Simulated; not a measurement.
# The cost of calculations on CH3Al

CH3Al has 5 atoms, and is taken here with a charge of +1 and with spin multiplicity 4, which need not be its ground state. A run at the CCSDT(Q)/cc-pVTZ level (106 basis functions) finished in 23 s, on one NVIDIA H100 GPU and 2 threads of an AMD EPYC 7R13 (Zen 3).

Neighbour distances: Al–C 1.89 Å, Al–H 1.58 Å, C–H 1.08 Å. Single points, run with an electronic-structure code. Settings: cc-pVTZ (106 functions); unrestricted.

| Method | Energy (hartree) | Correlation energy (hartree) | Wall time | Hardware | Notes |
| --- | --- | --- | --- | --- | --- |
| PBE | −281.61333 | – | 4.5 s | 1 × NVIDIA H100 + 2 threads, AMD EPYC 7R13 (Zen 3) |  |
| r²SCAN | −281.76323 | – | 7.5 s | 1 × NVIDIA H100 + 2 threads, AMD EPYC 7R13 (Zen 3) |  |
| HF | −281.07143 | – | 2.6 s | 1 thread, AMD EPYC 7R13 (Zen 3) |  |
| B3LYP | −281.83575 | – | 11 s | 1 × NVIDIA H100 + 2 threads, AMD EPYC 7R13 (Zen 3) |  |
| PBE0 | −281.64225 | – | 8.5 s | 1 × NVIDIA H100 + 2 threads, AMD EPYC 7R13 (Zen 3) |  |
| ωB97M-V | −281.75885 | – | 13 s | 1 × NVIDIA H100 + 2 threads, AMD EPYC 7R13 (Zen 3) |  |
| B2PLYP | −281.64988 | – | 7.0 s | 1 × NVIDIA H100 + 2 threads, AMD EPYC 7R13 (Zen 3) | 6 frozen orbitals |
| RPA@PBE | −281.42949 | −0.38409 | 9.5 s | 1 × NVIDIA H100 + 2 threads, AMD EPYC 7R13 (Zen 3) | 6 frozen orbitals |
| CCSD(T) | −281.27498 | −0.20354 | 7.5 s | 1 × NVIDIA H100 + 2 threads, AMD EPYC 7R13 (Zen 3) | 6 frozen orbitals |
| CCSDT(Q) | −281.27648 | −0.20505 | 23 s | 1 × NVIDIA H100 + 2 threads, AMD EPYC 7R13 (Zen 3) | 6 frozen orbitals |

No ratio to PBE is drawn for the higher levels, because of searches for a lower state. CCSDT(Q) lies 1.50 millihartree below CCSD(T). A busy host probably lengthened the runs of PBE and CCSD(T).

The CCSDT(Q) run was launched with `dft run in.yaml --threads 2 --pin off --events-out ev --progress --plain --max-ram 24576MiB --backend cuda --devices 0, --max-vram 18GiB`.

Each time is the wall time of a single run on a shared host, where other jobs can slow it. Other jobs may have used the GPU too. The program was a development build of December 2026, and later builds may differ in speed. Unless noted, its times include a search for a lower state from other starts. Results belong to these settings; their convergence is not shown here.
